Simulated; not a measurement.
# Timings for C2H4MgO: PBE, CCSD(T) and more

C2H4MgO has 8 atoms, and is taken here as neutral and with spin multiplicity 1. A run at the CCSD(T)/def2-TZVPP level (181 basis functions) took 2.7 min, on 2 threads of an AMD EPYC 7571.

Neighbour distances include: Mg–C 2.02 Å, C–C 1.22 Å, Mg–H 1.70 Å, O–H 0.96 Å. No bond of normal length joins C2H2Mg and H2O, which come within 2.20 Å. Single points, run with an electronic-structure code. Settings: def2-TZVPP (181 functions). Hardware for each run: 2 threads of an AMD EPYC 7571.
- PBE-D4: 4.4 s; energy −353.59451 hartree
- r²SCAN-D4: 8.0 s; energy −353.78977 hartree
- B3LYP-D4: 6.5 s; energy −353.94319 hartree
- PBE0-D4: 6.0 s; energy −353.61798 hartree, HOMO–LUMO gap 6.89 eV
- ωB97M-V: 20 s; energy −353.83488 hartree
- CCSD(T) (4 frozen orbitals): 2.7 min; energy −353.35229 hartree, correlation energy −0.82111 hartree

At the same numerical settings on the same kind of machine, r²SCAN-D4 took about 1.8 times as long as PBE-D4, ωB97M-V about 4.5 times and CCSD(T) about 37 times.

The CCSD(T) run was launched with `dft run in.yaml --threads 2 --pin off --events-out ev --progress --plain --max-ram 4352MiB`.

Times are wall-clock times, each measured once on a host shared with other jobs, which makes it rough. The program was a development build of December 2026, and later builds may differ in speed. Unless noted, its times include a search for a lower state from other starts. Results belong to these settings; their convergence is not shown here.
